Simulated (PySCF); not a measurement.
The cost of calculations on C7H11Cl

C7H11Cl (SMILES ClC1CC2CCCC12) has 19 atoms, and is taken here as neutral and with spin multiplicity 1. An NMR calculation at the PBE0/pcSseg-1 level (198 basis functions) finished in 30 s in PySCF, on 1 thread of an Arm Neoverse V2. Every run below took under a minute.

Neighbour distances: C–Cl 1.78 Å, C–C 1.52 to 1.55 Å, C–H 1.09 Å. NMR calculations with field gradients, run with PySCF 2.14.0 (with in-house routines). Settings: pcSseg-1 (198 functions); density fitting. Each run used 1 thread of an Arm Neoverse V2.

Method  Mean C shielding (ppm)  Mean H shielding (ppm)  HOMO–LUMO gap (eV)  Wall time
PBE0    146.0                   29.61                   8.66                30 s
WP04    131.2                   29.94                   7.83                29 s

No cost ratio is given, since the runs differ in settings.

Each time is the wall time of a single run on a shared host, where other jobs can slow it. The results hold for the settings shown, and need not be converged.
